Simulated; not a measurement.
The cost of calculations on W14Ag

The system is a supercell of composition W14Ag. A run at the r²SCAN level (15 atoms, 3×3×3 k mesh) finished in 15 s, on 8 threads of an Intel Xeon Platinum 8375C (Ice Lake).

Cell: 15 atoms, edges of 6.368 Å, angles of 90°, 17.22 Å³ per atom. Single points with forces, run with an electronic-structure code. Settings: a 3×3×3 k mesh; no spin polarisation. Hardware for each run: 8 threads of an Intel Xeon Platinum 8375C (Ice Lake).

Method  Basis                         Gap (eV)  Largest force (eV/Å)  Wall time
LDA     PAW (an earlier set), 420 eV  none      0.191                 7.2 s
PBEsol  PAW (an earlier set), 420 eV  none      0.095                 6.9 s
r²SCAN  PAW (an earlier set), 500 eV  none      0.080                 15 s

No ratio to LDA is drawn for r²SCAN, since the runs differ in settings.

The r²SCAN run was launched with:
    dft run input.yaml --threads 8 --pin off --max-ram 18841MiB --backend cpu --events-out ev --progress --plain --runs-dir out

Each time is the wall time of a single run on a shared host, where other jobs can slow it. The times of the program are those of a development build of December 2026. The results hold for the settings shown, and need not be converged.
